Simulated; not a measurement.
# The cost of calculations on B7

B7 has 7 atoms, and is taken here with a charge of +1 and with spin multiplicity 1. A run at the CCSD(T)/def2-TZVPP level (217 basis functions) needed 36 s, on 4 threads of an Arm Neoverse V2, building on an earlier run. Every run below took under a minute.

Neighbour distances: B–B 1.51 to 1.84 Å. Single points, run with an electronic-structure code. Settings: no search from other starts; started from an earlier run. Each one ran with 4 threads of an Arm Neoverse V2.

| Method | Basis | Energy (hartree) | Correlation energy (hartree) | HOMO–LUMO gap (eV) | Wall time | Notes |
| --- | --- | --- | --- | --- | --- | --- |
| LDA | def2-TZVP (217 functions) | −171.44951 | – | 0.47 | 0.85 s |  |
| BLYP-D4 | def2-TZVP (217 functions) | −173.31635 | – | 0.39 | 1.8 s |  |
| r²SCAN-D4 | def2-TZVP (217 functions) | −173.25661 | – | 0.77 | 2.7 s |  |
| HF | def2-TZVP (217 functions) | −172.16525 | – | 6.95 | 2.5 s |  |
| PBE0-D4 | def2-TZVP (217 functions) | −173.12031 | – | 2.05 | 2.4 s |  |
| MP2 | def2-TZVP (217 functions) | −172.79291 | −0.62765 | – | 2.3 s | 7 frozen orbitals |
| CCSD(T) | def2-TZVPP (217 functions) | −172.86747 | −0.70221 | – | 36 s | 7 frozen orbitals |

No ratio to LDA/def2-TZVP is drawn for the higher levels, because of different settings or a start from an earlier run.

The CCSD(T)/def2-TZVPP run was launched with `dft run in.yaml --threads 4 --pin off --events-out ev --progress --plain --max-ram 4787MiB`.

Times are wall-clock times, each measured once on a host shared with other jobs, which makes it rough. The times of the program are those of a development build of December 2026. Results belong to these settings; their convergence is not shown here.
